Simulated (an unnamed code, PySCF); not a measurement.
# What CCSD(T) cost for C6H4ClNS

C6H4ClNS (SMILES Clc1cc2sccc2[nH]1) has 13 atoms, and is taken here as neutral and with spin multiplicity 1. A run at the CCSD(T)/def2-SVP level (154 basis functions) finished in 47 s in the unnamed code, on 4 threads of an Arm Neoverse V1.

Neighbour distances include: C–Cl 1.71 Å, C–S 1.73 to 1.74 Å, C–N 1.36 to 1.37 Å, C–C 1.36 to 1.41 Å. TDDFT calculations with polarisability, run with PySCF 2.14.0 (with in-house routines). Settings: density fitting. Each one ran with 1 thread of an Arm Neoverse V1.
- BLYP (ANO-RCC-VDZP, 154 functions; 6 singlets and 2 triplets; continuum solvent, dimethylsulfoxide): lowest singlet excitation 4.32 eV, HOMO–LUMO gap 3.80 eV
- PBE0 (def2-SVPD, 226 functions; 6 singlets and 2 triplets; also fields on a grid): lowest singlet excitation 4.97 eV, HOMO–LUMO gap 5.52 eV

Another geometry was used too. Neighbour distances include: C–Cl 1.72 Å, C–S 1.74 to 1.75 Å, C–N 1.38 Å, C–C 1.38 to 1.43 Å. Single points, computed with the unnamed code. Each one ran with 4 threads of an Arm Neoverse V1.
- MP2 (def2-TZVPP, 357 functions; 17 frozen orbitals): 15 s; energy −1142.61277 hartree, correlation energy −1.51161 hartree
- CCSD(T) (def2-SVP, 154 functions; 17 frozen orbitals): 47 s; energy −1141.79780 hartree, correlation energy −1.30850 hartree

No ratio is drawn from the two times, since the runs differ in settings.

Another geometry was used too. Neighbour distances include: C–Cl 1.71 Å, C–S 1.73 to 1.74 Å, C–N 1.37 Å, C–C 1.36 to 1.41 Å. Single point, run with the unnamed code. Settings: def2-SVP (154 functions); no search from other starts. r²SCAN-D4 took 2.5 s on 4 threads of an Arm Neoverse V1. Result: energy −1143.48386 hartree.

The CCSD(T)/def2-SVP run was launched with `dft run input.yaml --threads 4 --pin off --max-ram 7830MiB --events-out events.jsonl --progress --plain --runs-dir runs`.

Times are wall-clock times, each measured once on a shared host, where other jobs can slow it. The unnamed code was a development build of December 2026, and later builds may differ in speed. Unless noted, its times include a search for a lower state from other starts. The results hold for the settings shown, and need not be converged.
